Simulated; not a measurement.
# How long does CCSD(T) take for C2H2Al2F?

C2H2Al2F (SMILES C=[C]1[Al][Al]1[F]) has 7 atoms, and is taken here as neutral and with spin multiplicity 2. A run at the CCSD(T)/def2-SVP level (88 basis functions) took 17 s, on 2 threads of an Intel Xeon at 2.7 GHz. Every run below took under a minute.

Neighbour distances include: Al–Al 2.47 Å, Al–F 1.67 Å, Al–C 1.94 to 2.02 Å, C–C 1.35 Å. Single points, computed with an electronic-structure code. Settings: unrestricted. Hardware for each run: 2 threads of an Intel Xeon at 2.7 GHz.
- MP2 (def2-TZVPP, 205 functions; 13 frozen orbitals): 22 s; energy −660.91548 hartree, correlation energy −0.67790 hartree
- CCSD(T) (def2-SVP, 88 functions; 13 frozen orbitals): 17 s; energy −660.45132 hartree, correlation energy −0.60068 hartree

No cost ratio is given, since the runs differ in settings. ⟨S²⟩ of the unrestricted determinant reaches 1.01, against 0.75 for a pure spin state.

Another geometry was used too. Neighbour distances include: Al–Al 2.58 Å, Al–F 1.68 Å, Al–C 2.03 to 2.12 Å, C–C 1.33 Å. Single point, run with an electronic-structure code. Settings: def2-SVP (88 functions); unrestricted; no search from other starts. r²SCAN-D4 took 3.3 s on 2 threads of an Intel Xeon at 2.7 GHz. Result: energy −661.65409 hartree.

The CCSD(T)/def2-SVP run was launched with `dft run input.yaml --threads 2 --pin off --max-ram 4350MiB --events-out events.jsonl --progress --plain --runs-dir runs`.

Each time is the wall time of a single run on a host shared with other jobs, which makes it rough. The program was a development build of December 2026, and later builds may differ in speed. Unless noted, its times include a search for a lower state from other starts. The results hold for the settings shown, and need not be converged.
